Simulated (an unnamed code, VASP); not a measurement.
# Al2Se2: results and run times by method

The system is a slab of composition Al2Se2. A run at the HSE06 level (4 atoms, 6×6×1 k mesh) needed 2.5 min in the unnamed code, on 4 threads of an Arm Neoverse V2.

Cell: 4 atoms, edges of 3.758, 3.758 and 33.637 Å, angles of 90°, 90° and 120°. Single points with forces and stress, computed with the unnamed code. Settings: no spin polarisation.

| Method | Basis | k mesh | Gap (eV) | Largest force (eV/Å) | Wall time | Hardware | Notes |
| --- | --- | --- | --- | --- | --- | --- | --- |
| PBE | PAW, 420 eV | 6×6×1 | 1.98 | 0.259 | 1.6 s | 4 threads, Arm Neoverse V2 |  |
| r²SCAN | PAW, 500 eV | 12×12×1 | 2.31 | 0.003 | 14 s | 4 threads, Arm Neoverse V2 | also bands on a path and fields on a grid |
| HSE06 | PAW, 420 eV | 6×6×1 | 2.68 | 0.009 | 2.5 min | 4 threads, Arm Neoverse V2 | also bands on a path and fields on a grid |
| PBE0 | PAW, 420 eV | 6×6×1 | 3.38 | 0.006 | 73 s | 1 × NVIDIA H100 + 2 threads, AMD EPYC 7R13 (Zen 3) | also bands on a path |

No ratio to PBE is drawn for r²SCAN, HSE06 or PBE0, since the runs differ in hardware or settings. From PBE to HSE06 the gap goes from 1.98 to 2.68 eV.

Another structure of this composition, at the start: 4 atoms, edges of 3.774, 3.774 and 32.547 Å, angles of 90°, 90° and 120°. Relaxations of the atoms and part of the cell, run with the unnamed code. Settings: a 12×12×1 k mesh; no spin polarisation. Each run used one NVIDIA H100 GPU and 2 threads of an AMD EPYC 7R13 (Zen 3).

| Method | Basis | Gap (eV) | Wall time |
| --- | --- | --- | --- |
| PBEsol | PAW, 420 eV | 1.98 | 27 s |
| r²SCAN | PAW, 500 eV | 2.31 | 26 s |

No cost ratio is given, since the runs differ in settings.

Cell: 4 atoms, edges of 3.758, 3.758 and 33.637 Å, angles of 90°, 90° and 120°. Single points with forces and stress, run with VASP 6.6.1. Settings: a 6×6×1 k mesh; no spin polarisation.

| Method | Basis | Gap (eV) | Largest force (eV/Å) |
| --- | --- | --- | --- |
| PBE | PAW (Al, Se), 400 eV | 1.98 | 0.264 |
| r²SCAN | PAW (Al, Se), 440 eV | 2.30 | 0.024 |
| HSE06 | PAW (Al, Se), 400 eV | 2.69 | 0.023 |

From PBE to HSE06 the gap goes from 1.98 to 2.69 eV.

The starting cell is the same as just above. Relaxation of the atoms and part of the cell, run with the unnamed code. Settings: plane waves to 420 eV with PAW; a 6×6×1 k mesh; no spin polarisation. HSE06 took 2.2 min on one NVIDIA H100 GPU and 2 threads of an AMD EPYC 7R13 (Zen 3). Result: gap 2.69 eV.

The HSE06 (unnamed code, single point) run was launched with `dft run input.yaml --threads 4 --pin off --max-ram 5529MiB --backend cpu --events-out ev --progress --plain --runs-dir out`.

Times are wall-clock times, each measured once on a shared host, where other jobs can slow it. Other jobs may have used the GPU too. The unnamed code was a development build of December 2026, and later builds may differ in speed. Gaps lie between the cell's highest filled and lowest empty level on the k mesh. Results belong to these settings; their convergence is not shown here.
